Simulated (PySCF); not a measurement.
# ICl: results and run times by method

ICl has 2 atoms, and is taken here with a charge of −1 and with spin multiplicity 2. A run at the B3LYP-D3(BJ)/ma-def2-TZVP level (95 basis functions) needed 1.9 s in PySCF, on 1 thread of an Arm Neoverse V2. Every run below took under ten seconds.

Neighbour distances: I–Cl 2.36 Å. Single points, computed with PySCF 2.14.0 (with in-house routines). Settings: ma-def2-TZVP (95 functions); unrestricted; density fitting; core potential. Hardware for each run: 1 thread of an Arm Neoverse V2.

| Method | Energy (hartree) | Wall time |
| --- | --- | --- |
| LDA | −756.09512 | 2.0 s |
| OPBE | −758.37424 | 2.7 s |
| r²SCAN-D3(BJ) | −758.06512 | 5.5 s |
| HF | −756.20667 | 0.75 s |
| B3LYP-D3(BJ) | −758.09467 | 1.9 s |
| BHandHLYP | −757.92701 | 1.9 s |
| PBE0-D3(BJ) | −757.84278 | 1.9 s |

No ratio to LDA is drawn for the higher levels, because of different settings or a very short run. The highest filled level lies above zero in at least one run, where the extra charge is then held only by the finite basis.

Times are wall-clock times, each measured once on a host shared with other jobs, which makes it rough. The results hold for the settings shown, and need not be converged.
